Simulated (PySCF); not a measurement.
Timings for C4H11BClSi: BLYP and PBE0

C4H11BClSi (SMILES [SiH3]C[BH2-]C1CC1Cl) has 18 atoms, and is taken here with a charge of −1 and with spin multiplicity 1. An NMR calculation at the PBE0/pcSseg-1 level (188 basis functions) took 19 s in PySCF, on 1 thread of an AMD EPYC 9R14 (Zen 4). Every run below took under a minute.

Neighbour distances include: C–Cl 1.76 Å, Si–C 1.87 Å, C–C 1.49 to 1.51 Å, B–C 1.64 to 1.67 Å. NMR calculations, computed with PySCF 2.14.0 (with in-house routines). Settings: density fitting.

Method  Basis                     Mean C shielding (ppm)  Mean H shielding (ppm)  HOMO–LUMO gap (eV)  Wall time  Hardware                         Notes
BLYP    6-311G** (208 functions)  155.8                   30.52                   5.07                36 s       1 thread, Arm Neoverse V2
PBE0    pcSseg-1 (188 functions)  165.2                   30.21                   7.33                19 s       1 thread, AMD EPYC 9R14 (Zen 4)  also field gradients

No cost ratio is given, since the runs differ in hardware and settings.

Each time is the wall time of a single run on a shared host, where other jobs can slow it. The results hold for the settings shown, and need not be converged.
